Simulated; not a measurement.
# How long does CCSD(T) take for C2H3CuO?

C2H3CuO has 7 atoms, and is taken here as neutral and with spin multiplicity 1. A run at the CCSD(T)/def2-TZVPP level (199 basis functions) took 51 s, on 4 threads of an Arm Neoverse V1, building on an earlier run. Every run below took under a minute.

Neighbour distances: Cu–C 1.82 to 1.92 Å, C–O 1.15 Å, C–H 1.11 Å. Single points, run with an electronic-structure code. Settings: no search from other starts; started from an earlier run. Hardware for each run: 4 threads of an Arm Neoverse V1.

| Method | Basis | Energy (hartree) | Correlation energy (hartree) | HOMO–LUMO gap (eV) | Wall time | Notes |
| --- | --- | --- | --- | --- | --- | --- |
| BLYP-D4 | def2-TZVP (156 functions) | −1793.90993 | – | 2.46 | 1.1 s |  |
| PBE-D4 | def2-TZVP (156 functions) | −1793.42123 | – | 2.47 | 1.1 s |  |
| B97M-V | def2-TZVP (156 functions) | −1793.47295 | – | 2.75 | 4.8 s |  |
| r²SCAN-D4 | def2-TZVP (156 functions) | −1793.74128 | – | 2.74 | 2.4 s |  |
| HF | def2-TZVP (156 functions) | −1791.30805 | – | 10.26 | 0.90 s |  |
| HSE06-D4 | def2-TZVP (156 functions) | −1793.39330 | – | 3.56 | 1.6 s |  |
| r²SCAN0-D4 | def2-TZVP (156 functions) | −1793.64982 | – | 4.54 | 2.6 s |  |
| r²SCANh-D4 | def2-TZVP (156 functions) | −1793.70359 | – | 3.46 | 2.6 s |  |
| B2PLYP | def2-TZVP (156 functions) | −1793.41796 | – | – | 2.6 s | 12 frozen orbitals |
| MP2 | def2-TZVP (156 functions) | −1792.34083 | −1.03276 | – | 1.2 s | 12 frozen orbitals |
| RPA@PBE | def2-TZVP (156 functions) | −1792.66870 | −1.44771 | – | 2.3 s | 12 frozen orbitals |
| CCSD(T) | def2-TZVPP (199 functions) | −1792.40738 | −1.09706 | – | 51 s | 12 frozen orbitals |

No ratio to PBE-D4/def2-TZVP is drawn for the higher levels, because of different settings or a start from an earlier run.

The CCSD(T)/def2-TZVPP run was launched with `dft run in.yaml --threads 4 --pin off --events-out ev --progress --plain --max-ram 3916MiB`.

Each time is the wall time of a single run on a shared host, where other jobs can slow it. The times of the program are those of a development build of December 2026. Results belong to these settings; their convergence is not shown here.
